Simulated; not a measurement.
BSnSiH2O: results and run times by method

BSnSiH2O (SMILES [BH]1O[SiH]=[Sn]1) has 6 atoms, and is taken here as neutral and with spin multiplicity 2. A run at the r²SCAN-D4/def2-SVP level (82 basis functions) needed 7.5 s, on 1 thread of an Arm Neoverse V2. Every run below took under ten seconds.

Neighbour distances include: Sn–Si 2.53 Å, B–Sn 2.35 Å, Si–O 1.65 Å, B–O 1.37 Å. Single points, computed with an electronic-structure code. Settings: unrestricted. Each one ran with 1 thread of an Arm Neoverse V2.

Method     Basis                    Energy (hartree)  Wall time  Notes
r²SCAN-D4  def2-SVP (82 functions)  −604.88519        7.5 s      no search from other starts; core potential
HF         STO-3G (48 functions)    −6348.22960       6.3 s

No cost ratio is given, since the runs differ in settings.

The r²SCAN-D4/def2-SVP run was launched with:
    dft run input.yaml --threads 1 --pin off --max-ram 2610MiB --events-out events.jsonl --progress --plain --runs-dir runs

Times are wall-clock times, each measured once on a host shared with other jobs, which makes it rough. The program was a development build of December 2026, and later builds may differ in speed. Unless noted, its times include a search for a lower state from other starts. The results hold for the settings shown, and need not be converged.
